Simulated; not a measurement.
# C5H10NO: results and run times by method

C5H10NO (SMILES COC1=CC[NH2+]C1) has 17 atoms, and is taken here with a charge of +1 and with spin multiplicity 1. A run at the r²SCAN-D4/def2-SVP level (148 basis functions) took 2.1 s, on 4 threads of an Arm Neoverse V1.

Neighbour distances include: C–O 1.33 to 1.42 Å, C–N 1.49 to 1.51 Å, C–C 1.33 to 1.52 Å, N–H 1.02 Å. Single points, run with an electronic-structure code. Hardware for each run: 4 threads of an Arm Neoverse V1.
- r²SCAN-D4 (def2-SVP, 148 functions; no search from other starts): 2.1 s; energy −325.82189 hartree
- HF (STO-3G, 45 functions): 0.20 s; energy −320.26376 hartree

No ratio is drawn from the two times, since the runs differ in settings.

The r²SCAN-D4/def2-SVP run was launched with `dft run input.yaml --threads 4 --pin off --max-ram 7830MiB --events-out events.jsonl --progress --plain --runs-dir runs`.

Each time is the wall time of a single run on a shared host, where other jobs can slow it. The times of the program are those of a development build of December 2026. Unless noted, its times include a search for a lower state from other starts. Results belong to these settings; their convergence is not shown here.
